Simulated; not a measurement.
# The cost of calculations on CBClSi

CBClSi has 4 atoms, and is taken here as neutral and with spin multiplicity 1. A run at the CCSD(T)/def2-TZVPP level (146 basis functions) took 1.9 min, on 1 thread of an Intel Xeon at 2.5 GHz (Skylake/Cascade Lake). Every run below took under five minutes.

Neighbour distances: C–Cl 1.63 Å, B–Si 1.86 Å, B–C 1.37 Å. Single points, run with an electronic-structure code. Each one ran with 1 thread of an Intel Xeon at 2.5 GHz (Skylake/Cascade Lake).

| Method | Basis | Energy (hartree) | Correlation energy (hartree) | HOMO–LUMO gap (eV) | Dipole (D) | Wall time | Notes |
| --- | --- | --- | --- | --- | --- | --- | --- |
| PBE0 | def2-TZVPD (163 functions) | −812.16914 | – | 3.27 | 0.45 | 9.6 s | also forces |
| CCSD(T) | def2-TZVPP (146 functions) | −811.44168 | −0.61281 | – | – | 1.9 min | 12 frozen orbitals |

No ratio is drawn from the two times, since the runs differ in settings.

Another geometry was used too. Neighbour distances: C–Cl 1.67 Å, B–Si 1.86 Å, B–C 1.33 Å. Single point, run with an electronic-structure code. Settings: def2-SVP (64 functions); no search from other starts. r²SCAN-D4 took 2.4 s on 1 thread of an Intel Xeon at 2.5 GHz (Skylake/Cascade Lake). Result: energy −812.10480 hartree, HOMO–LUMO gap 2.13 eV.

The CCSD(T)/def2-TZVPP run was launched with `dft run input.yaml --threads 1 --pin off --max-ram 2610MiB --events-out events.jsonl --progress --plain --runs-dir runs`.

Each time is the wall time of a single run on a shared host, where other jobs can slow it. The times of the program are those of a development build of December 2026. Unless noted, its times include a search for a lower state from other starts. Results belong to these settings; their convergence is not shown here.
